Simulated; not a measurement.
# Timings for C2OTe: r²SCAN, CCSD(T) and more

C2OTe (SMILES O=C=C=[Te]) has 4 atoms, and is taken here as neutral and with spin multiplicity 1. A run at the CCSD(T)/def2-TZVPP level (143 basis functions) needed 3.0 min, on 1 thread of an Arm Neoverse V1. Every run below took under five minutes.

Neighbour distances: C–Te 1.95 Å, C–O 1.19 Å, C–C 1.31 Å. Single points, run with an electronic-structure code. Settings: core potential. Each one ran with 1 thread of an Arm Neoverse V1.
- PBE0 (def2-TZVPD, 173 functions; also forces): 25 s; energy −419.25502 hartree, HOMO–LUMO gap 1.35 eV, dipole 2.38 D
- CCSD(T) (def2-TZVPP, 143 functions; 7 frozen orbitals): 3.0 min; energy −418.54483 hartree, correlation energy −1.00425 hartree

No cost ratio is given, since the runs differ in settings.

Another geometry was used too. Neighbour distances: C–Te 1.95 Å, C–O 1.17 Å, C–C 1.26 Å. Single point, computed with an electronic-structure code. Settings: def2-SVP (68 functions); no search from other starts; core potential. r²SCAN-D4 took 21 s on 1 thread of an Arm Neoverse V1. Result: energy −419.25629 hartree.

The CCSD(T)/def2-TZVPP run was launched with `dft run input.yaml --threads 1 --pin off --max-ram 2610MiB --events-out events.jsonl --progress --plain --runs-dir runs`.

Times are wall-clock times, each measured once on a shared host, where other jobs can slow it. The program was a development build of December 2026, and later builds may differ in speed. Unless noted, its times include a search for a lower state from other starts. The results hold for the settings shown, and need not be converged.
